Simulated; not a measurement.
C2H5F4OTa: results and run times by method

C2H5F4OTa has 13 atoms, and is taken here as neutral and with spin multiplicity 1. A run at the CCSD(T)/def2-SVP level (147 basis functions) finished in 46 s, on 8 threads of an Arm Neoverse V1. Every run below took under a minute.

Neighbour distances: Ta–F 1.89 to 1.93 Å, Ta–O 1.80 Å, C–C 1.39 Å, C–H 1.09 to 1.23 Å. No bond of normal length joins TaOF4 and C2H5, which come within 1.58 Å. The geometry comes from a search for a transition state. Single points, computed with an electronic-structure code. Settings: core potential. Each one ran with 8 threads of an Arm Neoverse V1.

Method     Basis                     Energy (hartree)  Dipole (D)  Wall time  Notes
LDA        def2-TZVPP                −607.44824        7.57        2.0 s      also forces
PBE-D4     def2-TZVPP                −610.83787        7.56        2.9 s      also forces
B97M-V     def2-TZVPP                −611.19344        7.95        14 s       also forces
r²SCAN-D4  def2-TZVPP                −611.14802        7.85        5.6 s      also forces
B3LYP-D4   def2-TZVPP                −611.39083        8.05        5.4 s      also forces
PBE0-D4    def2-TZVPP                −610.77934        8.07        5.4 s      also forces
ωB97M-V    def2-TZVPP                −611.10116        8.19        13 s       also forces
B2PLYP     def2-TZVPP                −610.90433        –           7.8 s
MP2        def2-TZVPP                −610.11518        –           5.1 s
CCSD(T)    def2-SVP (147 functions)  −608.98552        –           46 s

With matching settings and hardware, r²SCAN-D4/def2-TZVPP took about 1.9 times as long as PBE-D4/def2-TZVPP, and ωB97M-V/def2-TZVPP about 4.5 times. No ratio to PBE-D4/def2-TZVPP is drawn for B2PLYP/def2-TZVPP, MP2/def2-TZVPP or CCSD(T)/def2-SVP, since the runs differ in settings.

The CCSD(T)/def2-SVP run was launched with:
    dft run input.yaml --threads 8 --pin off --max-ram 18432MiB --backend cpu --events-out ev --progress --plain --runs-dir out

Each time is the wall time of a single run on a host shared with other jobs, which makes it rough. The times of the program are those of a development build of December 2026. Unless noted, its times include a search for a lower state from other starts. Results belong to these settings; their convergence is not shown here.
